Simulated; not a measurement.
# SiNO2 at 4 levels of theory: results, times and hardware

SiNO2 (SMILES O=[Si]1[N]O1) has 4 atoms, and is taken here as neutral and with spin multiplicity 2. A run at the MP2/def2-TZVPP level (135 basis functions) needed 7.2 s, on 1 thread of an AMD EPYC (Zen 3). Every run below took under a minute.

Neighbour distances: Si–O 1.52 to 1.66 Å, Si–N 1.72 Å, N–O 1.47 Å. Single points, run with an electronic-structure code. Settings: unrestricted. Hardware for each run: 1 thread of an AMD EPYC (Zen 3).

| Method | Basis | Energy (hartree) | Correlation energy (hartree) | Dipole (D) | Wall time | Notes |
| --- | --- | --- | --- | --- | --- | --- |
| PBE0 | def2-TZVPD (160 functions) | −494.35349 | – | 0.76 | 16 s | also forces |
| MP2 | def2-TZVPP (135 functions) | −493.85580 | −0.74937 | – | 7.2 s | 8 frozen orbitals |
| CCSD(T) | def2-SVP (60 functions) | −493.35299 | −0.63136 | – | 7.5 s | 8 frozen orbitals |

No ratio to PBE0/def2-TZVPD is drawn for MP2/def2-TZVPP or CCSD(T)/def2-SVP, since the runs differ in settings.

Another geometry was used too. Neighbour distances: Si–O 1.50 to 1.69 Å, Si–N 1.68 Å, N–O 1.42 Å. Single point, computed with an electronic-structure code. Settings: def2-SVP (60 functions); unrestricted; no search from other starts. r²SCAN-D4 took 4.8 s on 1 thread of an AMD EPYC (Zen 3). Result: energy −494.19782 hartree.

The MP2/def2-TZVPP run was launched with `dft run input.yaml --threads 1 --pin off --max-ram 2610MiB --events-out events.jsonl --progress --plain --runs-dir runs`.

Times are wall-clock times, each measured once on a host shared with other jobs, which makes it rough. The times of the program are those of a development build of December 2026. Unless noted, its times include a search for a lower state from other starts. The results hold for the settings shown, and need not be converged.
